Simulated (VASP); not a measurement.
Timings for In4O5: PBE, HSE06 and more

The system is a periodic cell of composition In4O5 with a charge of +2 per cell. A run at the HSE06 level (9 atoms, 1×1×1 k mesh) needed 1.7 min in VASP, with 1 MPI rank on an AMD EPYC 7R13 (Zen 3). Every run below took under five minutes.

Cell: 9 atoms, edges of 5.782 Å, angles of 56.7°, 14.01 Å³ per atom. Single points with forces and stress, run with VASP 6.6.1. Settings: a 1×1×1 k mesh; no spin polarisation.

Method  Basis                  Largest force (eV/Å)  Wall time  Hardware                                                 Notes
PBE     PAW (In_d, O), 600 eV  0.967                 54 s       1 MPI rank, AMD EPYC (Zen 4)
HSE06   PAW (In_d, O), 520 eV  1.468                 1.7 min    1 MPI rank, AMD EPYC 7R13 (Zen 3)                        PRECFOCK = Fast
PBE0    PAW (In_d, O), 520 eV  1.444                 82 s       1 MPI rank, Intel Xeon Platinum 8488C (Sapphire Rapids)  PRECFOCK = Fast

No ratio to PBE is drawn for HSE06 or PBE0, since the runs differ in hardware and settings. The forces show that the atoms are well away from equilibrium. The times of HSE06 and PBE0 include a first step with PBE, which took 31 s and 25 s.

Each step of the HSE06 run was launched with:
    mpirun -np 1 vasp_gam > vasp.out

Each time is the wall time of a single run on a host shared with other jobs, which makes it rough. The 1×1×1 mesh is coarse, and a denser one would cost more. Results belong to these settings; their convergence is not shown here.
